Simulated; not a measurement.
# Timings for Hg3ZnO4: PBE and r²SCAN

The system is a crystal of composition Hg3ZnO4. A run at the r²SCAN level (8 atoms, 12×12×4 k mesh) took 7.1 min, on 1 thread of an Arm Neoverse N1. Every run below took under ten minutes.

Cell: 8 atoms, space group P-3m1, edges of 3.296, 3.296 and 11.766 Å, angles of 90°, 90° and 120°, 13.83 Å³ per atom. Single points with forces, stress, bands on a path, DOS, Bader charges, populations and fields on a grid, computed with an electronic-structure code. Settings: a 12×12×4 k mesh; no spin polarisation. Each one ran with 1 thread of an Arm Neoverse N1.

| Method | Basis | Gap (eV) | Pressure (GPa) | Largest force (eV/Å) | Wall time |
| --- | --- | --- | --- | --- | --- |
| PBE | PAW, 420 eV | none | 0.0 | 0.007 | 4.0 min |
| r²SCAN | PAW, 500 eV | none | −5.4 | 0.039 | 7.1 min |

No ratio is drawn from the two times, since the runs differ in settings.

The r²SCAN run was launched with `dft run input.yaml --threads 1 --pin off --max-ram 2560MiB --backend cpu --events-out ev --progress --plain --runs-dir out`.

Times are wall-clock times, each measured once on a shared host, where other jobs can slow it. The program was a development build of December 2026, and later builds may differ in speed. The results hold for the settings shown, and need not be converged.
